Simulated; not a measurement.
# Timings for SnHCl3: PBE, CCSD(T) and more

SnHCl3 has 5 atoms, and is taken here as neutral and with spin multiplicity 1. A run at the CCSD(T)/def2-TZVPP level (190 basis functions) needed 72 s, on 4 threads of an Arm Neoverse V1.

Neighbour distances: Sn–Cl 2.36 to 2.63 Å, Cl–H 1.56 Å. The geometry comes from a search for a transition state. Single points, computed with an electronic-structure code. Settings: core potential. Each run used 4 threads of an Arm Neoverse V1.

| Method | Basis | Energy (hartree) | Correlation energy (hartree) | HOMO–LUMO gap (eV) | Wall time | Notes |
| --- | --- | --- | --- | --- | --- | --- |
| LDA | def2-TZVPP (190 functions) | −1590.87920 | – | – | 0.95 s |  |
| PBE-D4 | def2-TZVPP (190 functions) | −1595.11665 | – | – | 1.6 s |  |
| B97M-V | def2-TZVPP (190 functions) | −1595.30764 | – | – | 7.0 s |  |
| r²SCAN-D4 | def2-TZVPP (190 functions) | −1595.66285 | – | – | 4.4 s |  |
| B3LYP-D4 | def2-TZVPP (190 functions) | −1595.79774 | – | – | 2.4 s |  |
| PBE0-D4 | def2-TZVPP (190 functions) | −1595.22557 | – | 5.92 | 3.5 s |  |
| ωB97M-V | def2-TZVPP (190 functions) | −1595.54679 | – | – | 7.5 s |  |
| B2PLYP | def2-TZVPP (190 functions) | −1595.06699 | – | – | 4.5 s | 19 frozen orbitals |
| MP2 | def2-QZVPP (322 functions) | −1593.79475 | −1.18234 | – | 15 s | 19 frozen orbitals |
| RPA@PBE | def2-TZVPP (190 functions) | −1593.90452 | −1.39214 | – | 4.0 s | 19 frozen orbitals |
| CCSD(T) | def2-TZVPP (190 functions) | −1593.54849 | −0.97725 | – | 72 s | 19 frozen orbitals |

At the same numerical settings on the same kind of machine, B2PLYP/def2-TZVPP took about 2.8 times as long as PBE-D4/def2-TZVPP, RPA@PBE/def2-TZVPP about 2.5 times and CCSD(T)/def2-TZVPP about 45 times. No ratio to PBE-D4/def2-TZVPP is drawn for MP2/def2-QZVPP, since the runs differ in settings.

The CCSD(T)/def2-TZVPP run was launched with `dft run in.yaml --threads 4 --pin off --events-out ev --progress --plain --max-ram 9574MiB`.

Times are wall-clock times, each measured once on a shared host, where other jobs can slow it. The program was a development build of December 2026, and later builds may differ in speed. Unless noted, its times include a search for a lower state from other starts. Results belong to these settings; their convergence is not shown here.
